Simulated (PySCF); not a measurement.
# What ωB97X and HSE06 cost for C5H10N2

C5H10N2 (SMILES CN1C=CCN1C) has 17 atoms, and is taken here as neutral and with spin multiplicity 1. A run at the HSE06/def2-SVP level (148 basis functions) took 17 s in PySCF, on 1 thread of an Arm Neoverse V1. Every run below took under a minute.

Neighbour distances: N–N 1.43 Å, C–N 1.39 to 1.47 Å, C–C 1.34 to 1.50 Å, C–H 1.09 to 1.11 Å. Single points, run with PySCF 2.14.0 (with in-house routines). Settings: density fitting. Each run used 1 thread of an Arm Neoverse V1.

| Method | Basis | Energy (hartree) | HOMO–LUMO gap (eV) | Dipole (D) | Wall time | Notes |
| --- | --- | --- | --- | --- | --- | --- |
| HSE06 | def2-SVP (148 functions) | −305.42319 | 5.26 | 0.32 | 17 s |  |
| ωB97X-D3(BJ) | ma-def2-SVP (176 functions) | −305.91911 | 9.51 | 0.40 | 10 s | continuum solvent, diethylether |

No cost ratio is given, since the runs differ in settings.

Each time is the wall time of a single run on a host shared with other jobs, which makes it rough. The results hold for the settings shown, and need not be converged.
